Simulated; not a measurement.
# The cost of calculations on C5H7FO

C5H7FO (SMILES C=CC(=CF)OC) has 14 atoms, and is taken here as neutral and with spin multiplicity 1. A run at the r²SCAN-D4/def2-SVP level (133 basis functions) took 3.6 s, on 2 threads of an Arm Neoverse V1. Every run below took under ten seconds.

Neighbour distances: C–F 1.35 Å, C–O 1.36 to 1.41 Å, C–C 1.33 to 1.46 Å, C–H 1.08 to 1.09 Å. Single points, run with an electronic-structure code. Each run used 2 threads of an Arm Neoverse V1.

| Method | Basis | Energy (hartree) | HOMO–LUMO gap (eV) | Wall time | Notes |
| --- | --- | --- | --- | --- | --- |
| r²SCAN-D4 | def2-SVP (133 functions) | −369.26747 | 4.06 | 3.6 s | no search from other starts |
| HF | STO-3G (42 functions) | −362.89052 | – | 0.24 s |  |

No cost ratio is given, since the runs differ in settings.

The r²SCAN-D4/def2-SVP run was launched with `dft run input.yaml --threads 2 --pin off --max-ram 5220MiB --events-out events.jsonl --progress --plain --runs-dir runs`.

Times are wall-clock times, each measured once on a host shared with other jobs, which makes it rough. The times of the program are those of a development build of December 2026. Unless noted, its times include a search for a lower state from other starts. Results belong to these settings; their convergence is not shown here.
